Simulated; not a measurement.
# The cost of calculations on GaGePH6

GaGePH6 (SMILES [PH2][GaH][GeH3]) has 9 atoms, and is taken here as neutral and with spin multiplicity 1. A run at the CCSD(T)/def2-SVP level (112 basis functions) needed 13 s, on 2 threads of an Arm Neoverse V2. Every run below took under a minute.

Neighbour distances include: Ga–Ge 2.48 Å, Ga–P 2.36 Å, Ge–H 1.56 Å, Ga–H 1.59 Å. Single points, computed with an electronic-structure code. Each one ran with 2 threads of an Arm Neoverse V2.

| Method | Basis | Energy (hartree) | Correlation energy (hartree) | HOMO–LUMO gap (eV) | Dipole (D) | Wall time | Notes |
| --- | --- | --- | --- | --- | --- | --- | --- |
| PBE0 | def2-TZVPD (205 functions) | −4346.17881 | – | 5.06 | 0.65 | 10 s | also forces |
| MP2 | def2-TZVPP (222 functions) | −4343.51152 | −0.65173 | – | – | 6.9 s | 23 frozen orbitals |
| CCSD(T) | def2-SVP (112 functions) | −4342.85179 | −0.62441 | – | – | 13 s | 23 frozen orbitals |

No ratio to PBE0/def2-TZVPD is drawn for MP2/def2-TZVPP or CCSD(T)/def2-SVP, since the runs differ in settings.

Another geometry was used too. Neighbour distances include: Ga–Ge 2.46 Å, Ga–P 2.35 Å, Ge–H 1.51 to 1.52 Å, Ga–H 1.63 Å. Single point, computed with an electronic-structure code. Settings: def2-SVP (112 functions); no search from other starts. r²SCAN-D4 took 2.2 s on 2 threads of an Arm Neoverse V2. Result: energy −4346.15287 hartree, HOMO–LUMO gap 3.95 eV.

The CCSD(T)/def2-SVP run was launched with `dft run input.yaml --threads 2 --pin off --max-ram 4350MiB --events-out events.jsonl --progress --plain --runs-dir runs`.

Times are wall-clock times, each measured once on a host shared with other jobs, which makes it rough. The program was a development build of December 2026, and later builds may differ in speed. Unless noted, its times include a search for a lower state from other starts. The results hold for the settings shown, and need not be converged.
